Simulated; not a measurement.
What r²SCAN and CCSD(T) cost for C4H6FGeN

C4H6FGeN (SMILES Fc1ccc[n]1[GeH3]) has 13 atoms, and is taken here as neutral and with spin multiplicity 1. A run at the CCSD(T)/def2-SVP level (146 basis functions) took 56 s, on 2 threads of an Arm Neoverse V2. Every run below took under a minute.

Neighbour distances include: Ge–N 1.87 Å, C–F 1.33 Å, C–N 1.36 to 1.39 Å, C–C 1.37 to 1.43 Å. Single points, run with an electronic-structure code. Each run used 2 threads of an Arm Neoverse V2.

Method   Basis                       Energy (hartree)  Correlation energy (hartree)  Wall time  Notes
MP2      def2-TZVPP (318 functions)  −2385.65956       −1.34202                      13 s       15 frozen orbitals
CCSD(T)  def2-SVP (146 functions)    −2384.87286       −1.17426                      56 s       15 frozen orbitals

No ratio is drawn from the two times, since the runs differ in settings.

Another geometry was used too. Neighbour distances include: Ge–N 1.84 Å, C–F 1.35 Å, C–N 1.36 to 1.37 Å, C–C 1.36 to 1.42 Å. Single point, run with an electronic-structure code. Settings: def2-SVP (146 functions); no search from other starts. r²SCAN-D4 took 3.3 s on 2 threads of an Arm Neoverse V2. Result: energy −2386.95081 hartree, HOMO–LUMO gap 5.13 eV.

The CCSD(T)/def2-SVP run was launched with:
    dft run input.yaml --threads 2 --pin off --max-ram 5220MiB --events-out events.jsonl --progress --plain --runs-dir runs

Times are wall-clock times, each measured once on a shared host, where other jobs can slow it. The program was a development build of December 2026, and later builds may differ in speed. Unless noted, its times include a search for a lower state from other starts. The results hold for the settings shown, and need not be converged.
